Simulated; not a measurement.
# How long does HSE06 take for Mg64O63?

The system is a supercell of composition Mg64O63 with a charge of +1 per cell. A run at the HSE06 level (127 atoms, 1×1×1 shifted k mesh) finished in 90 s, on one NVIDIA GB200 GPU and 8 threads of an Arm Neoverse V2.

Cell: 127 atoms, edges of 11.920 Å, angles of 60°, 9.43 Å³ per atom. Single point with forces, populations and analysis of states, run with an electronic-structure code. Settings: plane waves to 420 eV with PAW; a 1×1×1 shifted k mesh; spin-polarised; symmetry off. HSE06 took 90 s on one NVIDIA GB200 GPU and 8 threads of an Arm Neoverse V2. Result: gap 2.41 eV, largest force 0.093 eV/Å, net moment 1.00 μB.

Starting cell: 127 atoms, edges of 11.920 Å, angles of 60°, 9.43 Å³ per atom. Its atoms' positions may differ from those above. Relaxation of the atoms, computed with an electronic-structure code. Further output: populations. Settings: plane waves to 420 eV with PAW; a 1×1×1 shifted k mesh; spin-polarised; symmetry off. PBEsol took 6.0 s on one NVIDIA GB200 GPU and 8 threads of an Arm Neoverse V2. Result: gap 1.31 eV, net moment 1.00 μB.

The HSE06 run was launched with `dft run in.yaml --threads 8 --pin off --max-ram 118750MiB --runs-dir r --events-out ev --progress --plain --backend cuda --devices 0, --max-vram 170GiB`.

Times are wall-clock times, each measured once on a shared host, where other jobs can slow it. Other jobs may have used the GPU too. The program was a development build of December 2026, and later builds may differ in speed. With spin, its times can include a search for a lower state. Gaps lie between the cell's highest filled and lowest empty level on the k mesh. The results hold for the settings shown, and need not be converged.
